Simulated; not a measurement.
# What PBE and r²SCAN cost for Li2ZnSiSe4

The system is a crystal of composition Li2ZnSiSe4. A run at the r²SCAN level (8 atoms, 6×6×6 k mesh) finished in 33 s, on 2 threads of an Arm Neoverse V2. Every run below took under five minutes.

Cell: 8 atoms, space group I-42m, edges of 7.086 Å, angles of 134.3°, 134.3° and 66.6°, 22.38 Å³ per atom. Single points with forces, stress and bands on a path, computed with an electronic-structure code. Settings: a 6×6×6 k mesh; no spin polarisation. Each one ran with 2 threads of an Arm Neoverse V2.

| Method | Basis | Gap (eV) | Pressure (GPa) | Largest force (eV/Å) | Wall time |
| --- | --- | --- | --- | --- | --- |
| PBE | PAW, 420 eV | 1.76 | 1.5 | 0.199 | 14 s |
| r²SCAN | PAW, 500 eV | 2.24 | 0.0 | 0.006 | 33 s |

No cost ratio is given, since the runs differ in settings.

Starting cell: 8 atoms, space group I-42m, edges of 7.054 Å, angles of 134.4°, 134.4° and 66.4°, 22.02 Å³ per atom. Relaxation of cell and atoms, computed with an electronic-structure code. Settings: plane waves to 500 eV with PAW; a 6×6×6 k mesh; no spin polarisation. r²SCAN+rVV10 took 90 s on 2 threads of an AMD EPYC 7R13 (Zen 3). Result: relaxed volume 22.05 Å³/atom, gap 2.26 eV.

The r²SCAN run was launched with `dft run input.yaml --threads 2 --pin off --max-ram 3686MiB --backend cpu --events-out ev --progress --plain --runs-dir out`.

Times are wall-clock times, each measured once on a shared host, where other jobs can slow it. The times of the program are those of a development build of December 2026. Gaps are read on the k mesh, which can miss the band edges. Results belong to these settings; their convergence is not shown here.
